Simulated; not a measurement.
# B32SiAs31: results and run times by method

The system is a supercell of composition B32SiAs31. A run at the HSE06 level (64 atoms, 1×1×1 shifted k mesh) needed 29 s, on one NVIDIA GB200 GPU and 8 threads of an Arm Neoverse V2.

Cell: 64 atoms, edges of 9.536 Å, angles of 90°, 13.55 Å³ per atom. Single point with forces, populations and analysis of states, run with an electronic-structure code. Settings: plane waves to 420 eV with PAW; a 1×1×1 shifted k mesh; spin-polarised; symmetry off. HSE06 took 29 s on one NVIDIA GB200 GPU and 8 threads of an Arm Neoverse V2. Result: largest force 0.091 eV/Å.

At one k point in this cell, the results of HSE06 may be off.

Starting cell: 64 atoms, edges of 9.536 Å, angles of 90°, 13.55 Å³ per atom. Its atoms' positions may differ from those above. Relaxation of the atoms, computed with an electronic-structure code. Further output: populations. Settings: plane waves to 420 eV with PAW; a 1×1×1 shifted k mesh; spin-polarised; symmetry off. PBEsol took 5.7 s on one NVIDIA GB200 GPU and 8 threads of an Arm Neoverse V2. Result: gap 0.06 eV, net moment 0.90 μB.

The HSE06 run was launched with `dft run in.yaml --threads 8 --pin off --max-ram 118750MiB --runs-dir r --events-out ev --progress --plain --backend cuda --devices 0, --max-vram 170GiB`.

Times are wall-clock times, each measured once on a host shared with other jobs, which makes it rough. Other jobs may have used the GPU too. The times of the program are those of a development build of December 2026. With spin, its times can include a search for a lower state. Gaps lie between the cell's highest filled and lowest empty level on the k mesh. Results belong to these settings; their convergence is not shown here.
